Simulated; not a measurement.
# How long does CCSD(T) take for C2H4N?

C2H4N has 7 atoms, and is taken here as neutral and with spin multiplicity 2. A run at the CCSD(T)/def2-TZVPP level (149 basis functions) finished in 57 s, on 2 threads of an Arm Neoverse V1. Every run below took under a minute.

Neighbour distances: C–N 1.40 Å, C–C 1.31 Å, N–H 1.01 Å, C–H 1.08 to 1.09 Å. Single points, run with an electronic-structure code. Settings: unrestricted. Each one ran with 2 threads of an Arm Neoverse V1.

| Method | Basis | Energy (hartree) | Correlation energy (hartree) | Wall time | Notes |
| --- | --- | --- | --- | --- | --- |
| BLYP-D4 | def2-TZVPP (149 functions) | −133.26913 | – | 2.3 s |  |
| PBE-D4 | def2-TZVPP (149 functions) | −133.14337 | – | 1.9 s |  |
| B97M-V | def2-TZVPP (149 functions) | −133.30197 | – | 9.5 s |  |
| r²SCAN-D4 | def2-TZVPP (149 functions) | −133.23588 | – | 4.3 s |  |
| B3LYP-D4 | def2-TZVPP (149 functions) | −133.32313 | – | 2.3 s |  |
| PBE0-D4 | def2-TZVPP (149 functions) | −133.15337 | – | 2.5 s |  |
| ωB97M-V | def2-TZVPP (149 functions) | −133.24742 | – | 8.5 s |  |
| B2PLYP | def2-TZVPP (149 functions) | −133.19396 | – | 4.1 s | 3 frozen orbitals |
| MP2 | def2-QZVPP (291 functions) | −133.01071 | −0.52882 | 12 s | 3 frozen orbitals |
| RPA@PBE | def2-TZVPP (149 functions) | −133.28125 | −0.83981 | 3.7 s | 3 frozen orbitals |
| CCSD(T) | def2-TZVPP (149 functions) | −133.02683 | −0.55120 | 57 s | 3 frozen orbitals |

No ratio to PBE-D4/def2-TZVPP is drawn for the higher levels, because of different settings or searches for a lower state. ⟨S²⟩ of the unrestricted determinant reaches 0.92, against 0.75 for a pure spin state.

The CCSD(T)/def2-TZVPP run was launched with `dft run in.yaml --threads 2 --pin off --events-out ev --progress --plain --max-ram 4352MiB`.

Each time is the wall time of a single run on a shared host, where other jobs can slow it. The program was a development build of December 2026, and later builds may differ in speed. Unless noted, its times include a search for a lower state from other starts. Results belong to these settings; their convergence is not shown here.
